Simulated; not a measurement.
# What HF and r²SCAN cost for InSiNH5F3

InSiNH5F3 (SMILES [NH3+][In-]([F])([F])[SiH2]F) has 11 atoms, and is taken here as neutral and with spin multiplicity 1. A run at the r²SCAN-D4/def2-SVP level (125 basis functions) needed 1.4 s, on 2 threads of an Intel Xeon 6975P-C (Granite Rapids).

Neighbour distances include: In–Si 2.57 Å, In–F 2.04 Å, In–N 2.39 Å, Si–F 1.61 Å. Single points, run with an electronic-structure code. Each run used 2 threads of an Intel Xeon 6975P-C (Granite Rapids).
- r²SCAN-D4 (def2-SVP, 125 functions; no search from other starts; core potential): 1.4 s; energy −836.56829 hartree, HOMO–LUMO gap 4.73 eV
- HF (STO-3G, 61 functions): 0.44 s; energy −6319.27792 hartree

No cost ratio is given, since the runs differ in settings.

The r²SCAN-D4/def2-SVP run was launched with `dft run input.yaml --threads 2 --pin off --max-ram 5220MiB --events-out events.jsonl --progress --plain --runs-dir runs`.

Times are wall-clock times, each measured once on a host shared with other jobs, which makes it rough. The times of the program are those of a development build of December 2026. Unless noted, its times include a search for a lower state from other starts. The results hold for the settings shown, and need not be converged.
